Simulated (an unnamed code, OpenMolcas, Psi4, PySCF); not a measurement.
# The cost of calculations on CClO

CClO (SMILES [O+]#CCl) has 3 atoms, and is taken here with a charge of +1 and with spin multiplicity 1.

Neighbour distances: C–Cl 1.53 Å, C–O 1.12 Å. Single points, computed with the unnamed code. Settings: STO-3G (19 functions). Each run used 1 thread of an Arm Neoverse V1.

| Method | Energy (hartree) | Correlation energy (hartree) | Wall time | Notes |
| --- | --- | --- | --- | --- |
| BLYP | −566.54258 | – | 0.80 s |  |
| PBE | −566.30898 | – | 0.79 s |  |
| r²SCAN | −566.57922 | – | 2.1 s |  |
| HF | −565.46492 | – | 0.12 s |  |
| HSE06 | −566.36802 | – | 1.0 s |  |
| PBE0 | −566.37982 | – | 0.81 s |  |
| ωB97M-V | −566.68147 | – | 11 s |  |
| B2PLYP | −566.33094 | – | 1.0 s | 7 frozen orbitals |
| MP2 | −565.63268 | −0.16777 | 0.12 s | 7 frozen orbitals |
| RPA@PBE | −565.70400 | −0.25751 | 1.1 s | 7 frozen orbitals |
| CCSD(T) | −565.64264 | −0.17773 | 0.20 s | 7 frozen orbitals |
| CCSDT | −565.64341 | −0.17849 | 0.36 s | 7 frozen orbitals |
| CCSDT(Q) | −565.64388 | −0.17896 | 0.58 s | 7 frozen orbitals |
| CCSDTQ | −565.64376 | −0.17884 | 9.3 s | 7 frozen orbitals |
| full CI | −565.64393 | – | 0.72 s | 7 frozen orbitals |

With matching settings and hardware, ωB97M-V took about 5.4 times as long as r²SCAN, B2PLYP about 0.48 times and RPA@PBE about 0.54 times. A ratio under one can come from fewer iterations or a quieter host. No ratio to r²SCAN is drawn for some of the others, because of different settings or a very short run. CCSDTQ lies 1.12 millihartree below CCSD(T).

The geometry is the same as above. Single points, run with Psi4 1.11.

| Method | Basis | Energy (hartree) | Correlation energy (hartree) | HOMO–LUMO gap (eV) | Hardware | Notes |
| --- | --- | --- | --- | --- | --- | --- |
| PBE | 3-21G (31 functions) | −569.97362 | – | 7.39 | 1 thread, AMD EPYC 7B13 (Zen 3) | also forces |
| B3LYP | aug-cc-pVDZ (73 functions) | −573.18862 | – | 9.28 | 1 thread, Intel Xeon 6975P-C (Granite Rapids) |  |
| PBE0-DH | cc-pwCVTZ (145 functions) | −572.93346 | – | – | 1 thread, AMD EPYC 7B13 (Zen 3) | 7 frozen orbitals; density fitting; density fitting for correlation |
| CISD | 6-311+G** (74 functions) | −572.33712 | −0.42094 | – | 1 thread, Intel Xeon 6975P-C (Granite Rapids) | 7 frozen orbitals |

No ratio to PBE/3-21G is drawn for B3LYP/aug-cc-pVDZ, PBE0-DH/cc-pwCVTZ or CISD/6-311+G**, since the runs differ in hardware or settings.

The geometry is the same as above. Single points, computed with PySCF 2.14.0. Settings: STO-3G (19 functions). Each one ran with 1 thread of an Arm Neoverse V1.

| Method | Energy (hartree) | Correlation energy (hartree) | HOMO–LUMO gap (eV) | Notes |
| --- | --- | --- | --- | --- |
| PBE | −566.30898 | – | 7.62 |  |
| r²SCAN | −566.57920 | – | 8.25 |  |
| B3LYP | −566.60451 | – | 9.65 |  |
| B2PLYP | −566.33094 | – | – | 7 frozen orbitals |
| MP2 | −565.63268 | −0.16777 | – | 7 frozen orbitals |
| CISD | −565.62550 | −0.16059 | – | 7 frozen orbitals |
| CCSD(T) | −565.64264 | −0.17773 | – | 7 frozen orbitals |
| CCSDT | −565.64341 | −0.17849 | – | 7 frozen orbitals |

No ratio to PBE is drawn for the higher levels, because of a very short run. CCSDT lies 0.77 millihartree below CCSD(T).

The geometry is the same as above. Single points, computed with OpenMolcas 26.06. Settings: STO-3G (19 functions). Each one ran with 1 thread of an Arm Neoverse V1.

| Method | Energy (hartree) | Correlation energy (hartree) | HOMO–LUMO gap (eV) | Notes |
| --- | --- | --- | --- | --- |
| PBE | −566.30898 | – | 7.62 |  |
| r²SCAN | −566.57922 | – | 8.25 |  |
| HF | −565.46492 | – | 18.50 |  |
| B3LYP | −566.60451 | – | 9.65 |  |
| B2PLYP | −566.33094 | – | – | 7 frozen orbitals |
| MP2 | −565.63268 | −0.16777 | – | 7 frozen orbitals |
| CISD | −565.62550 | −0.16059 | – | 7 frozen orbitals |

The CISD/6-311+G** run was launched with `psi4 --qcschema cclo.json -n 1 --memory 1600MB`.

Each time is the wall time of a single run on a shared host, where other jobs can slow it. The times of the unnamed code are those of a development build of December 2026. Unless noted, its times include a search for a lower state from other starts. The results hold for the settings shown, and need not be converged.
